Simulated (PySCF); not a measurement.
How long does PBE0 take for CH4BF3Si?

CH4BF3Si (SMILES B[SiH2]C(F)(F)F) has 10 atoms, and is taken here as neutral and with spin multiplicity 1. An NMR calculation at the PBE0/pcSseg-1 level (129 basis functions) finished in 17 s in PySCF, on 1 thread of an Arm Neoverse N1.

Neighbour distances include: Si–C 1.93 Å, B–Si 2.01 Å, C–F 1.34 Å, Si–H 1.49 to 1.50 Å. NMR calculations, run with PySCF 2.14.0 (with in-house routines). Settings: density fitting. Each one ran with 1 thread of an Arm Neoverse N1.

Method  Basis                     Mean C shielding (ppm)  Mean H shielding (ppm)  HOMO–LUMO gap (eV)  Wall time  Notes
KT3     pcSseg-2 (279 functions)  43.1                    24.27                   3.92                65 s
PBE0    pcSseg-1 (129 functions)  47.9                    23.89                   6.20                17 s       continuum solvent, chloroform; also field gradients

No ratio is drawn from the two times, since the runs differ in settings.

Each time is the wall time of a single run on a host shared with other jobs, which makes it rough. The results hold for the settings shown, and need not be converged.
